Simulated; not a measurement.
# Timings for Ta7O19F: PBEsol, HSE06 and more

The system is a supercell of composition Ta7O19F with a charge of −4 per cell. A run at the HSE06 level (27 atoms, 1×1×1 shifted k mesh) needed 25 s, on 8 threads of an Intel Xeon Platinum 8375C (Ice Lake), building on an earlier run. Every run below took under a minute.

Cell: 27 atoms, edges of 12.505, 6.727 and 13.272 Å, angles of 68.6°, 30.1° and 81.3°, 18.07 Å³ per atom. Single points with forces, computed with an electronic-structure code. Settings: a 1×1×1 shifted k mesh; no spin polarisation.

| Method | Basis | Gap (eV) | Largest force (eV/Å) | Wall time | Hardware | Notes |
| --- | --- | --- | --- | --- | --- | --- |
| PBEsol | PAW (an earlier set), 550 eV | 2.39 | 0.017 | 7.3 s | 1 × NVIDIA H100 + 2 threads, AMD EPYC 7R13 (Zen 3) |  |
| r²SCAN | PAW (an earlier set), 500 eV | 2.78 | 0.378 | 6.3 s | 1 × NVIDIA H100 + 2 threads, AMD EPYC 7R13 (Zen 3) |  |
| HSE06 | PAW (an earlier set), 420 eV | 3.80 | 0.720 | 25 s | 8 threads, Intel Xeon Platinum 8375C (Ice Lake) | started from an earlier run; also populations and analysis of states |
| HSE06 | PAW (an earlier set), 420 eV | 3.80 | 0.720 | 18 s | 1 × NVIDIA H100 + 2 threads, AMD EPYC 7R13 (Zen 3) | started from an earlier run; also populations and analysis of states |

No ratio to PBEsol is drawn for r²SCAN, HSE06 (CPU) or HSE06 (GPU), since the runs differ in hardware or settings.

The HSE06 (CPU) run was launched with `dft run input.yaml --threads 8 --pin off --max-ram 19783MiB --backend cpu --events-out ev --progress --plain --runs-dir out`.

Times are wall-clock times, each measured once on a shared host, where other jobs can slow it. Other jobs may have used the GPU too. The times of the program are those of a development build of December 2026. Gaps lie between the cell's highest filled and lowest empty level on the k mesh. The 1×1×1 mesh is coarse, and a denser one would cost more. Results belong to these settings; their convergence is not shown here.
